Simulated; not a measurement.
# Timings for CH3Mo: PBE, CCSDT(Q) and more

CH3Mo has 5 atoms, and is taken here as neutral and with spin multiplicity 4, which need not be its ground state. A run at the CCSDT(Q)/def2-SVP level (60 basis functions) finished in 2.2 min, on one NVIDIA H100 GPU and 2 threads of an AMD EPYC 7R13 (Zen 3). Every run below took under five minutes.

Neighbour distances: Mo–C 2.08 Å, C–H 1.10 Å. Single points, computed with an electronic-structure code. Settings: def2-SVP (60 functions); core potential.

| Method | Energy (hartree) | Correlation energy (hartree) | Wall time | Hardware | Notes |
| --- | --- | --- | --- | --- | --- |
| PBE | −107.89092 | – | 35 s | 1 thread, AMD EPYC 7R13 (Zen 3) | unrestricted |
| r²SCAN | −107.94281 | – | 63 s | 1 thread, AMD EPYC 7R13 (Zen 3) | unrestricted |
| HF | −107.03493 | – | 5.5 s | 1 thread, AMD EPYC 7R13 (Zen 3) | unrestricted |
| B3LYP | −107.95651 | – | 24 s | 1 thread, AMD EPYC 7R13 (Zen 3) | unrestricted |
| PBE0 | −107.86948 | – | 26 s | 1 thread, AMD EPYC 7R13 (Zen 3) | unrestricted |
| ωB97M-V | −107.80282 | – | 2.1 min | 1 thread, AMD EPYC 7R13 (Zen 3) | unrestricted |
| PBE-QIDH | −107.66677 | – | 74 s | 1 thread, AMD EPYC 7R13 (Zen 3) | 5 frozen orbitals; unrestricted |
| RPA@PBE | −107.44794 | −0.44593 | 46 s | 1 thread, AMD EPYC 7R13 (Zen 3) | 5 frozen orbitals; unrestricted |
| CCSD(T) | −107.29498 | −0.29801 | 2.2 min | 1 thread, AMD EPYC 7R13 (Zen 3) | 5 frozen orbitals; restricted open-shell |
| CCSDT(Q) | −107.29842 | −0.30145 | 2.2 min | 1 × NVIDIA H100 + 2 threads, AMD EPYC 7R13 (Zen 3) | 5 frozen orbitals; restricted open-shell |

No ratio to PBE is drawn for the higher levels, because of different hardware or settings or searches for a lower state. ⟨S²⟩ of the unrestricted determinant reaches 4.78, against 3.75 for a pure spin state. CCSDT(Q) lies 3.44 millihartree below CCSD(T). The T1 diagnostic reaches 0.050, so coupled cluster is less dependable here than usual.

The CCSDT(Q) run was launched with `dft run in.yaml --threads 2 --pin off --events-out ev --progress --plain --max-ram 24576MiB --backend cuda --devices 0, --max-vram 18GiB`.

Times are wall-clock times, each measured once on a shared host, where other jobs can slow it. Other jobs may have used the GPU too. The program was a development build of December 2026, and later builds may differ in speed. Unless noted, its times include a search for a lower state from other starts. The results hold for the settings shown, and need not be converged.
